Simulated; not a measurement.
# The cost of calculations on TiSn23O48

The system is a periodic cell of composition TiSn23O48. A run at the HSE06 level (72 atoms, 1×1×1 k mesh) needed 6.0 min, on 7 threads of an Arm Neoverse V2.

Cell: 72 atoms, space group Cmmm, edges of 9.522, 9.522 and 9.608 Å, angles of 90°, 12.10 Å³ per atom. Single point with forces, populations and analysis of states, computed with an electronic-structure code. Settings: plane waves to 420 eV with PAW; a 1×1×1 k mesh; no spin polarisation. HSE06 took 6.0 min on 7 threads of an Arm Neoverse V2. Result: gap 2.94 eV, largest force 0.181 eV/Å.

Starting cell: 72 atoms, space group P1, edges of 9.517, 9.517 and 9.587 Å, angles of 90°, 12.06 Å³ per atom. Relaxation of the atoms and part of the cell, run with an electronic-structure code. Further output: populations. Settings: plane waves to 420 eV with PAW; a 1×1×1 shifted k mesh; no spin polarisation; symmetry off. PBEsol took 1.8 min on 7 threads of an Arm Neoverse V2. Result: relaxed volume 12.10 Å³/atom, gap 2.33 eV.

Times are wall-clock times, each measured once on a shared host, where other jobs can slow it. The times of the program are those of a development build of December 2026. Gaps are read on the k mesh, which can miss the band edges. Results belong to these settings; their convergence is not shown here.
